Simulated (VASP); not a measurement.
# SnSi31 at 2 levels of theory: results, times and hardware

The system is a periodic cell of composition SnSi31. A run at the HSE06 level (64 atoms, 1×1×1 k mesh) needed 12 min in VASP, with 1 MPI rank on an Intel Xeon (Emerald Rapids).

Cell: 64 atoms, space group C2/m, edges of 10.948 Å, angles of 90°, 20.50 Å³ per atom. Single points with forces and stress, run with VASP 6.6.1. Settings: no spin polarisation.
- PBEsol (plane waves to 500 eV with PAW (Si, Sn_d); 1×1×1 shifted mesh): 3.9 min with 1 MPI rank on an Intel Xeon Platinum 8375C (Ice Lake); gap 1.79 eV, pressure 0.1 GPa, largest force 0.018 eV/Å
- HSE06 (plane waves to 400 eV with PAW (Si, Sn_d); 1×1×1 mesh; PRECFOCK = Fast): 12 min with 1 MPI rank on an Intel Xeon (Emerald Rapids); gap 1.25 eV, pressure 0.3 GPa, largest force 0.026 eV/Å

No ratio is drawn from the two times, since the runs differ in hardware and settings. The time of HSE06 includes a first step with PBE, which took 2.4 min.

Each step of the HSE06 run was launched with `mpirun -np 1 vasp_gam > vasp.out`.

Times are wall-clock times, each measured once on a shared host, where other jobs can slow it. Gaps are read on the k mesh, which can miss the band edges. The results hold for the settings shown, and need not be converged.
